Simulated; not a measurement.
# What PBE and CCSD(T) cost for BeF3

BeF3 has 4 atoms, and is taken here as neutral and with spin multiplicity 2. A run at the CCSD(T)/def2-TZVPPD level (142 basis functions) took 59 s, on 4 threads of an Arm Neoverse V1, building on an earlier run. Every run below took under five minutes.

Neighbour distances: Be–F 1.48 Å. Single points, computed with an electronic-structure code. Settings: unrestricted; no search from other starts; started from an earlier run. Each run used 4 threads of an Arm Neoverse V1.
- PBE-D4 (def2-TZVPD, 142 functions): 1.1 s; energy −314.18667 hartree
- r²SCAN-D4 (def2-TZVPD, 142 functions): 2.4 s; energy −314.35860 hartree
- PBE0-D4 (def2-TZVPD, 142 functions): 1.8 s; energy −314.15890 hartree
- CCSD(T) (def2-TZVPPD, 142 functions; 3 frozen orbitals): 59 s; energy −313.97131 hartree, correlation energy −0.83369 hartree

No ratio to PBE-D4/def2-TZVPD is drawn for r²SCAN-D4/def2-TZVPD, PBE0-D4/def2-TZVPD or CCSD(T)/def2-TZVPPD, because of different settings or a start from an earlier run. The T1 diagnostic reaches 0.070, so coupled cluster is less dependable here than usual.

The CCSD(T)/def2-TZVPPD run was launched with `dft run in.yaml --threads 4 --pin off --events-out ev --progress --plain --max-ram 3916MiB`.

Times are wall-clock times, each measured once on a host shared with other jobs, which makes it rough. The program was a development build of December 2026, and later builds may differ in speed. The results hold for the settings shown, and need not be converged.
